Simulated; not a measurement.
# C40H42S6Si2 at 3 levels of theory: results, times and hardware

C40H42S6Si2 (SMILES Cc1cc(-c2sc(-c3sc(-c4sc(-c5sc(-c6sc(C#C[Si](C)(C)C)cc6C)cc5C)cc4C)cc3C)cc2C)sc1C#C[Si](C)(C)C) has 90 atoms, and is taken here as neutral and with spin multiplicity 1. A run at the PBE0-D4/def2-SVP level (914 basis functions) finished in 15 s, on one NVIDIA H100 GPU and 5 threads of an AMD EPYC 7R13 (Zen 3), building on an earlier run.

Neighbour distances: C–S 1.75 to 1.76 Å, Si–C 1.85 to 1.89 Å, C–C 1.24 to 1.50 Å, C–H 1.10 to 1.11 Å. Single points, computed with an electronic-structure code. Settings: def2-SVP (914 functions); no search from other starts; density fitting; started from an earlier run. Each one ran with one NVIDIA H100 GPU and 5 threads of an AMD EPYC 7R13 (Zen 3).

| Method | Energy (hartree) | HOMO–LUMO gap (eV) | Dipole (D) | Wall time | Notes |
| --- | --- | --- | --- | --- | --- |
| PBE-D4 | −4512.47656 | 1.50 | 1.92 | 13 s | also forces |
| r²SCAN-D4 | −4514.59510 | 1.60 | 2.23 | 15 s | also forces |
| PBE0-D4 | −4512.87348 | 2.70 | – | 15 s |  |

No ratio to PBE-D4 is drawn for r²SCAN-D4 or PBE0-D4, because of different settings or a start from an earlier run.

The PBE0-D4 run was launched with `dft run in.yaml --threads 5 --pin off --events-out ev --progress --plain --max-ram 66560MiB --backend cuda --devices 0, --max-vram 37GiB`.

Times are wall-clock times, each measured once on a shared host, where other jobs can slow it. Other jobs may have used the GPU too. The program was a development build of December 2026, and later builds may differ in speed. Results belong to these settings; their convergence is not shown here.
